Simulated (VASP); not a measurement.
How long does r²SCAN take for AmSe?

The system is a crystal of composition AmSe. A run at the r²SCAN+U level (2 atoms, 6×6×6 k mesh) finished in 4.7 min in VASP, with 1 MPI rank on an AMD EPYC 7R13 (Zen 3). Every run below took under five minutes.

Cell: 2 atoms, space group Fm-3m, edges of 4.351 Å, angles of 60°, 29.13 Å³ per atom. Single points with populations, computed with VASP 6.6.1. Settings: a 6×6×6 k mesh; spin-polarised. Each run used 1 MPI rank on an AMD EPYC 7R13 (Zen 3).

Method    Basis                 Gap (eV)  Pressure (GPa)  Net moment (μB)  Wall time  Notes
PBE+U     PAW (Am, Se), 500 eV  none      −0.7            7.00             37 s       U = 3.3 eV on Am
r²SCAN+U  PAW (Am, Se), 800 eV  none      −0.2            7.00             4.7 min    U = 3.3 eV on Am

No cost ratio is given, since the runs differ in settings. The time of r²SCAN+U includes a first step with PBE, which took 93 s. A busy host probably lengthened the runs of PBE+U and r²SCAN+U.

Each step of the r²SCAN+U run was launched with:
    mpirun -np 1 vasp_std > vasp.out

Each time is the wall time of a single run on a host shared with other jobs, which makes it rough. Some runs may not have reached the lowest state. Results belong to these settings; their convergence is not shown here.
